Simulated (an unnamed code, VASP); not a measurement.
# The cost of calculations on MgBi2Se4

The system is a crystal of composition MgBi2Se4. A relaxation of cell and atoms at the r²SCAN+rVV10 level (7 atoms, 6×6×6 k mesh) finished in 4.8 h in VASP, with 1 MPI rank on an Intel Xeon.

Starting cell: 7 atoms, space group I-42m, edges of 6.426 Å, angles of 114.9°, 114.9° and 99.1°, 28.49 Å³ per atom. Relaxation of cell and atoms, computed with VASP 6.6.1. Settings: plane waves to 660 eV with PAW (Bi_d, Mg, Se); a 6×6×6 k mesh; no spin polarisation. r²SCAN+rVV10 took 4.8 h with 1 MPI rank on an Intel Xeon. Result: relaxed volume 29.67 Å³/atom, no gap.

The time of r²SCAN+rVV10 includes a first relaxation with PBE, which took 90 min.

Starting cell: 7 atoms, space group I-42m, edges of 7.301 Å, angles of 133.7°, 133.7° and 67.5°, 28.54 Å³ per atom. Relaxation of cell and atoms, computed with the unnamed code. Settings: plane waves to 420 eV with PAW; a 6×6×6 k mesh; no spin polarisation; PBEsol. Result: relaxed volume 28.49 Å³/atom, no gap.

Each step of the r²SCAN+rVV10 run was launched with `mpirun -np 1 vasp_std > vasp.out`.

Each time is the wall time of a single run on a host shared with other jobs, which makes it rough. Results belong to these settings; their convergence is not shown here.
